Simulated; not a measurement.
# BSiNH: results and run times by method

BSiNH has 4 atoms, and is taken here as neutral and with spin multiplicity 6, which need not be its ground state. A run at the CCSD(T)/def2-QZVPP level (214 basis functions) took 36 s, on 4 threads of an Arm Neoverse V2. Every run below took under a minute.

Neighbour distances: Si–N 1.67 Å, B–Si 1.92 Å, Si–H 1.49 Å. Single points, computed with an electronic-structure code.

| Method | Basis | Energy (hartree) | Correlation energy (hartree) | Dipole (D) | Wall time | Hardware | Notes |
| --- | --- | --- | --- | --- | --- | --- | --- |
| PBE | cc-pVDZ (51 functions) | −369.09691 | – | – | 2.5 s | 1 thread, Arm Neoverse V2 | unrestricted |
| revPBE | cc-pVDZ (51 functions) | −369.27786 | – | – | 2.6 s | 1 thread, Arm Neoverse V2 | unrestricted |
| r²SCAN | cc-pVDZ (51 functions) | −369.29263 | – | 1.96 | 3.7 s | 1 thread, Arm Neoverse V2 | unrestricted; also forces |
| HF | cc-pVDZ (51 functions) | −368.41221 | – | – | 0.78 s | 1 thread, Arm Neoverse V2 | unrestricted |
| B3LYP | cc-pVDZ (51 functions) | −369.36940 | – | – | 1.6 s | 1 thread, Arm Neoverse V2 | unrestricted |
| ωB97M-V | cc-pVDZ (51 functions) | −369.29793 | – | 2.14 | 8.0 s | 1 thread, Arm Neoverse V2 | unrestricted; also forces |
| ωB97X-V | cc-pVDZ (51 functions) | −369.26751 | – | – | 7.5 s | 1 thread, Arm Neoverse V2 | unrestricted |
| B2PLYP | cc-pVDZ (51 functions) | −369.14144 | – | – | 2.3 s | 1 thread, Arm Neoverse V2 | 7 frozen orbitals; unrestricted |
| MP2 | cc-pVDZ (51 functions) | −368.62903 | −0.21681 | – | 0.54 s | 1 thread, Arm Neoverse V2 | no frozen orbitals; unrestricted |
| RPA@PBE | cc-pVDZ (51 functions) | −368.81081 | −0.43112 | – | 4.0 s | 1 thread, Arm Neoverse V2 | 7 frozen orbitals; unrestricted |
| MRCISD+Q(13,11) | cc-pVDZ (51 functions) | −368.66652 | – | – | 42 s | 1 thread, Arm Neoverse V2 | frozen core; restricted open-shell |
| CCSD(T) | cc-pVDZ (51 functions) | −368.66894 | −0.25672 | – | 7.0 s | 1 thread, Arm Neoverse V2 | 7 frozen orbitals; unrestricted; also forces |
| CCSD(T) | def2-TZVPP (118 functions) | −368.76946 | −0.31876 | – | 8.5 s | 1 × NVIDIA H100 + 2 threads, AMD EPYC 7R13 (Zen 3) | 7 frozen orbitals; unrestricted |
| CCSD(T) | def2-QZVPP (214 functions) | −368.80116 | −0.33847 | – | 36 s | 4 threads, Arm Neoverse V2 | 7 frozen orbitals; unrestricted |
| CCSDT(Q) | cc-pVDZ (51 functions) | −368.67119 | −0.25898 | – | 45 s | 1 thread, Arm Neoverse V2 | 7 frozen orbitals; unrestricted |

No ratio to PBE/cc-pVDZ is drawn for the higher levels, because of different hardware or settings or searches for a lower state. CCSDT(Q)/cc-pVDZ lies 2.25 millihartree below CCSD(T)/cc-pVDZ.

The CCSD(T)/def2-QZVPP run was launched with `dft run in.yaml --threads 4 --pin off --events-out ev --progress --plain --max-ram 9574MiB`.

Times are wall-clock times, each measured once on a shared host, where other jobs can slow it. Other jobs may have used the GPU too. The times of the program are those of a development build of December 2026. Unless noted, its times include a search for a lower state from other starts. Results belong to these settings; their convergence is not shown here.
